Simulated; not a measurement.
How long does PBE0 take for Ba4Te5?

Ba4Te5 has 9 atoms, and is taken here as neutral and with spin multiplicity 3, which need not be its ground state. A run at the PBE0-D4/def2-SVP level (250 basis functions) needed 1.7 min, on 4 threads of an Arm Neoverse V1. Every run below took under five minutes.

Neighbour distances: Ba–Ba 4.09 to 4.61 Å, Ba–Te 3.23 to 3.47 Å, Te–Te 3.40 Å. Single points, run with an electronic-structure code. Settings: def2-SVP (250 functions); unrestricted; no search from other starts; core potential. Hardware for each run: 4 threads of an Arm Neoverse V1.

Method    Energy (hartree)  Wall time  Notes
PBE-D4    −1442.58776       1.9 min    started from an earlier run
BHLYP-D4  −1441.99888       1.9 min    started from an earlier run
PBE0-D4   −1442.60726       1.7 min

No ratio to PBE-D4 is drawn for BHLYP-D4 or PBE0-D4, because of different settings or a start from an earlier run.

The PBE0-D4 run was launched with:
    dft run in.yaml --threads 4 --pin off --events-out ev --progress --plain --max-ram 6963MiB

Times are wall-clock times, each measured once on a shared host, where other jobs can slow it. The program was a development build of December 2026, and later builds may differ in speed. Results belong to these settings; their convergence is not shown here.
